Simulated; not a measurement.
# Timings for CH3BrTe: r²SCAN, CCSD(T) and more

CH3BrTe (SMILES C[Te]Br) has 6 atoms, and is taken here as neutral and with spin multiplicity 1. A run at the CCSD(T)/def2-TZVP level (147 basis functions) finished in 2.4 min, on 1 thread of an Intel Xeon at 2.5 GHz (Skylake/Cascade Lake). Every run below took under five minutes.

Neighbour distances: Te–Br 2.54 Å, C–Te 2.17 Å, C–H 1.10 to 1.11 Å. Single points, computed with an electronic-structure code. Settings: core potential. Each run used 1 thread of an Intel Xeon at 2.5 GHz (Skylake/Cascade Lake).

| Method | Basis | Energy (hartree) | Correlation energy (hartree) | HOMO–LUMO gap (eV) | Dipole (D) | Wall time | Notes |
| --- | --- | --- | --- | --- | --- | --- | --- |
| PBE0 | def2-TZVPD (180 functions) | −2881.79098 | – | 3.61 | 2.45 | 24 s | also forces |
| CCSD(T) | def2-TZVP (147 functions) | −2879.99707 | −0.93107 | – | – | 2.4 min | 14 frozen orbitals |

No ratio is drawn from the two times, since the runs differ in settings.

Another geometry was used too. Neighbour distances: Te–Br 2.48 Å, C–Te 2.16 Å, C–H 1.08 Å. Single point, run with an electronic-structure code. Settings: def2-SVP (87 functions); no search from other starts; core potential. r²SCAN-D4 took 3.6 s on 1 thread of an Intel Xeon at 2.5 GHz (Skylake/Cascade Lake). Result: energy −2881.82535 hartree.

The CCSD(T)/def2-TZVP run was launched with `dft run input.yaml --threads 1 --pin off --max-ram 2610MiB --events-out events.jsonl --progress --plain --runs-dir runs`.

Each time is the wall time of a single run on a host shared with other jobs, which makes it rough. The program was a development build of December 2026, and later builds may differ in speed. Unless noted, its times include a search for a lower state from other starts. Results belong to these settings; their convergence is not shown here.
